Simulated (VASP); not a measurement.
# Mo3Cr: results and run times by method

The system is a crystal of composition Mo3Cr. A relaxation of cell and atoms at the r²SCAN level (4 atoms, 4×4×4 k mesh) finished in 39 min in VASP, with 1 MPI rank on an Intel Xeon Platinum 8259CL (Cascade Lake).

Starting cell: 4 atoms, space group Pm-3m, edges of 3.795 Å, angles of 90°, 13.66 Å³ per atom. Relaxations of cell and atoms, computed with VASP 6.6.1. Further output: populations. Settings: plane waves to 600 eV with PAW (Cr_pv, Mo_sv); a 4×4×4 k mesh; spin-polarised.

| Method | Relaxed volume (Å³/atom) | Gap (eV) | Wall time | Hardware |
| --- | --- | --- | --- | --- |
| PBE | 15.14 | none | 2.2 min | 1 MPI rank, Intel Xeon 6975P-C (Granite Rapids) |
| r²SCAN | 14.98 | none | 39 min | 1 MPI rank, Intel Xeon Platinum 8259CL (Cascade Lake) |

No cost ratio is given, since the runs differ in hardware and settings. The time of r²SCAN includes a first step with PBE, which took 1.9 min.

Each step of the r²SCAN run was launched with `mpirun -np 1 vasp_std > vasp.out`.

Each time is the wall time of a single run on a host shared with other jobs, which makes it rough. Some runs may not have reached the lowest state. Results belong to these settings; their convergence is not shown here.
